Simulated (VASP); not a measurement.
# What PBE and r²SCAN cost for CaB

The system is a periodic cell of composition CaB. A run at the r²SCAN level (8 atoms, 5×3×3 shifted k mesh) took 3.7 min in VASP, with 1 MPI rank on an Intel Xeon 6975P-C (Granite Rapids).

Cell: 8 atoms, space group P1, edges of 4.005, 6.383 and 6.015 Å, angles of 89.3°, 89.2° and 70.6°, 18.13 Å³ per atom. Single points with forces and stress, run with VASP 6.6.1. Settings: a 5×3×3 shifted k mesh; no spin polarisation.

| Method | Basis | Gap (eV) | Pressure (GPa) | Largest force (eV/Å) | Wall time | Hardware | Notes |
| --- | --- | --- | --- | --- | --- | --- | --- |
| PBE | PAW (B, Ca_sv), 500 eV | none | −1.4 | 2.328 | 2.9 min | 1 MPI rank, Intel Xeon Platinum 8481C (Sapphire Rapids) |  |
| r²SCAN | PAW (B, Ca_sv), 520 eV | none | −1.1 | 2.446 | 3.7 min | 1 MPI rank, Intel Xeon 6975P-C (Granite Rapids) | also fields on a grid |

No cost ratio is given, since the runs differ in hardware and settings. The forces show that the atoms are well away from equilibrium. The time of r²SCAN includes a first step with PBE, which took 48 s.

Each step of the r²SCAN run was launched with `mpirun -np 1 vasp_std > vasp.out`.

Times are wall-clock times, each measured once on a shared host, where other jobs can slow it. The results hold for the settings shown, and need not be converged.
